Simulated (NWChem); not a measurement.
# CH4BCl2 at 3 levels of theory: results, times and hardware

CH4BCl2 (SMILES Cl[BH2-]CCl) has 8 atoms, and is taken here with a charge of −1 and with spin multiplicity 1. A run at the MP2/pcseg-1 level (84 basis functions) finished in 35 s in NWChem, on 1 thread of an Intel Xeon Platinum 8375C (Ice Lake).

Neighbour distances include: C–Cl 1.79 Å, B–Cl 1.88 Å, B–C 1.64 Å, C–H 1.09 Å. Single points with forces, run with NWChem 7.3.0. Each one ran with 1 thread of an Intel Xeon Platinum 8375C (Ice Lake).
- HF (3-21G, 52 functions): 3.0 s; energy −979.18558 hartree, HOMO–LUMO gap 15.85 eV
- B3LYP (6-31G*, 76 functions; Cartesian functions): 34 s; energy −985.85350 hartree, HOMO–LUMO gap 7.65 eV
- MP2 (pcseg-1, 84 functions; 12 frozen orbitals): 35 s; energy −984.38339 hartree, correlation energy −0.51297 hartree

No ratio to HF/3-21G is drawn for B3LYP/6-31G* or MP2/pcseg-1, since the runs differ in settings.

The MP2/pcseg-1 run was launched with `nwchem geom.nw > geom.out`.

Each time is the wall time of a single run on a host shared with other jobs, which makes it rough. The results hold for the settings shown, and need not be converged.
